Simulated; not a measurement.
# How long does r²SCAN take for C2H6BClMg?

C2H6BClMg has 11 atoms, and is taken here as neutral and with spin multiplicity 1. A run at the r²SCAN-D4/def2-SVP level (108 basis functions) took 2.4 s, on 2 threads of an Arm Neoverse V1.

Neighbour distances include: Mg–Cl 2.63 Å, C–Cl 1.80 Å, Mg–C 2.66 Å, Mg–B 2.07 Å. Single points, run with an electronic-structure code. Hardware for each run: 2 threads of an Arm Neoverse V1.
- r²SCAN-D4 (def2-SVP, 108 functions; no search from other starts): 2.4 s; energy −764.49439 hartree
- HF (STO-3G, 39 functions): 0.18 s; energy −754.33424 hartree

No cost ratio is given, since the runs differ in settings.

The r²SCAN-D4/def2-SVP run was launched with `dft run input.yaml --threads 2 --pin off --max-ram 4350MiB --events-out events.jsonl --progress --plain --runs-dir runs`.

Times are wall-clock times, each measured once on a host shared with other jobs, which makes it rough. The times of the program are those of a development build of December 2026. Unless noted, its times include a search for a lower state from other starts. Results belong to these settings; their convergence is not shown here.
